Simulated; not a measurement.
# LiF at 2 levels of theory: results, times and hardware

The system is a crystal of composition LiF. A relaxation of cell and atoms at the r²SCAN+rVV10 level (4 atoms, 8×8×8 k mesh) took 28 s, on 2 threads of an AMD EPYC 7R13 (Zen 3). Every run below took under a minute.

Starting cell: 4 atoms, space group Cmcm, edges of 5.378, 5.378 and 2.750 Å, angles of 90°, 90° and 150.6°, 9.75 Å³ per atom. Relaxation of cell and atoms, run with an electronic-structure code. Settings: plane waves to 500 eV with PAW; an 8×8×8 k mesh; no spin polarisation. r²SCAN+rVV10 took 28 s on 2 threads of an AMD EPYC 7R13 (Zen 3). Result: relaxed volume 8.84 Å³/atom, gap 8.67 eV.

Starting cell: 4 atoms, space group Cmcm, edges of 4.217, 4.217 and 3.073 Å, angles of 90°, 90° and 141.5°, 8.51 Å³ per atom. Relaxation of cell and atoms, computed with an electronic-structure code. Further output: fields on a grid. Settings: plane waves to 420 eV with PAW; an 8×8×8 k mesh; no spin polarisation. PBEsol took 30 s on 2 threads of an AMD EPYC 7R13 (Zen 3). Result: relaxed volume 9.75 Å³/atom, gap 7.35 eV.

The r²SCAN+rVV10 run was launched with `dft run input.yaml --threads 2 --pin off --max-ram 20275MiB --backend cpu --events-out ev --progress --plain --runs-dir out`.

Each time is the wall time of a single run on a shared host, where other jobs can slow it. The times of the program are those of a development build of December 2026. Gaps are read on the k mesh, which can miss the band edges. Results belong to these settings; their convergence is not shown here.
